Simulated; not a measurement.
CH9ClOSi3 at 3 levels of theory: results, times and hardware

CH9ClOSi3 (SMILES C[SiH2][SiH2]O[SiH2]Cl) has 15 atoms, and is taken here as neutral and with spin multiplicity 1. A run at the CCSD(T)/def2-SVP level (145 basis functions) finished in 18 s, on 4 threads of an Arm Neoverse V2.

Neighbour distances include: Si–Cl 2.08 Å, Si–Si 2.35 Å, Si–O 1.64 to 1.68 Å, Si–C 1.88 Å. Single points, computed with an electronic-structure code. Hardware for each run: 4 threads of an Arm Neoverse V2.

Method   Basis                       Energy (hartree)  Correlation energy (hartree)  Wall time  Notes
MP2      def2-TZVPP (356 functions)  −1445.49547       −0.97169                      9.3 s      22 frozen orbitals
CCSD(T)  def2-SVP (145 functions)    −1444.76510       −0.85684                      18 s       22 frozen orbitals

No cost ratio is given, since the runs differ in settings.

Another geometry was used too. Neighbour distances include: Si–Cl 2.01 Å, Si–Si 2.31 Å, Si–O 1.60 to 1.64 Å, Si–C 1.90 Å. Single point, run with an electronic-structure code. Settings: def2-SVP (145 functions); no search from other starts. r²SCAN-D4 took 2.1 s on 4 threads of an Arm Neoverse V2. Result: energy −1446.86982 hartree.

The CCSD(T)/def2-SVP run was launched with:
    dft run input.yaml --threads 4 --pin off --max-ram 7830MiB --events-out events.jsonl --progress --plain --runs-dir runs

Each time is the wall time of a single run on a shared host, where other jobs can slow it. The program was a development build of December 2026, and later builds may differ in speed. Unless noted, its times include a search for a lower state from other starts. The results hold for the settings shown, and need not be converged.
